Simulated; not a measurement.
# C2H6AlO at 3 levels of theory: results, times and hardware

C2H6AlO has 10 atoms, and is taken here with a charge of +1 and with spin multiplicity 3, which need not be its ground state. A run at the PBE0/def2-TZVPD level (211 basis functions) needed 24 s, on 1 thread of an Arm Neoverse V2. Every run below took under a minute.

Neighbour distances include: Al–O 1.62 Å, Al–C 2.45 Å, C–C 1.47 Å, O–H 0.95 Å. Single points, computed with an electronic-structure code. Settings: unrestricted. Each run used 1 thread of an Arm Neoverse V2.

| Method | Basis | Energy (hartree) | Wall time | Notes |
| --- | --- | --- | --- | --- |
| r²SCAN-D4 | def2-SVP (90 functions) | −396.83472 | 3.9 s | no search from other starts |
| HF | STO-3G (30 functions) | −390.89462 | 0.34 s |  |

No cost ratio is given, since the runs differ in settings.

Another geometry was used too. Neighbour distances include: Al–O 1.61 Å, Al–C 1.93 Å, C–C 1.53 Å, O–H 0.96 Å. Single point, computed with an electronic-structure code. Settings: def2-TZVPD (211 functions); unrestricted. PBE0 took 24 s on 1 thread of an Arm Neoverse V2. Result: energy −396.85290 hartree.

The PBE0/def2-TZVPD run was launched with `dft run input.yaml --threads 1 --pin off --max-ram 2610MiB --events-out events.jsonl --progress --plain --runs-dir runs`.

Each time is the wall time of a single run on a shared host, where other jobs can slow it. The times of the program are those of a development build of December 2026. Unless noted, its times include a search for a lower state from other starts. Results belong to these settings; their convergence is not shown here.
